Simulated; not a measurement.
# What HF and r²SCAN cost for C2H2KS

C2H2KS has 6 atoms, and is taken here with a charge of +1 and with spin multiplicity 1. A run at the r²SCAN-D4/def2-SVP level (80 basis functions) took 1.6 s, on 2 threads of an Arm Neoverse V2. Every run below took under ten seconds.

Neighbour distances: K–S 3.79 Å, C–S 1.83 Å, C–C 1.28 Å, C–H 1.06 Å. Single points, run with an electronic-structure code. Each run used 2 threads of an Arm Neoverse V2.
- r²SCAN-D4 (def2-SVP, 80 functions; no search from other starts): 1.6 s; energy −1074.89937 hartree
- HF (STO-3G, 34 functions): 0.10 s; energy −1062.02710 hartree

No ratio is drawn from the two times, since the runs differ in settings.

The r²SCAN-D4/def2-SVP run was launched with `dft run input.yaml --threads 2 --pin off --max-ram 4350MiB --events-out events.jsonl --progress --plain --runs-dir runs`.

Each time is the wall time of a single run on a shared host, where other jobs can slow it. The times of the program are those of a development build of December 2026. Unless noted, its times include a search for a lower state from other starts. Results belong to these settings; their convergence is not shown here.
